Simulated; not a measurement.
The cost of calculations on MgZr4N2

The system is a crystal of composition MgZr4N2. A run at the r²SCAN level (7 atoms, 12×12×4 k mesh) took 47 s, on 1 thread of an Arm Neoverse V2.

Cell: 7 atoms, space group P-3m1, edges of 3.274, 3.274 and 13.077 Å, angles of 90°, 90° and 120°, 17.34 Å³ per atom. Single points with forces and stress, run with an electronic-structure code. Settings: no spin polarisation. Each run used 1 thread of an Arm Neoverse V2.

Method  Basis        k mesh   Gap (eV)  Pressure (GPa)  Largest force (eV/Å)  Wall time
PBE     PAW, 420 eV  6×6×2    none      0.1             0.076                 4.6 s
r²SCAN  PAW, 500 eV  12×12×4  none      −0.4            0.042                 47 s

No cost ratio is given, since the runs differ in settings.

The r²SCAN run was launched with:
    dft run input.yaml --threads 1 --pin off --max-ram 2560MiB --backend cpu --events-out ev --progress --plain --runs-dir out

Times are wall-clock times, each measured once on a shared host, where other jobs can slow it. The times of the program are those of a development build of December 2026. Results belong to these settings; their convergence is not shown here.
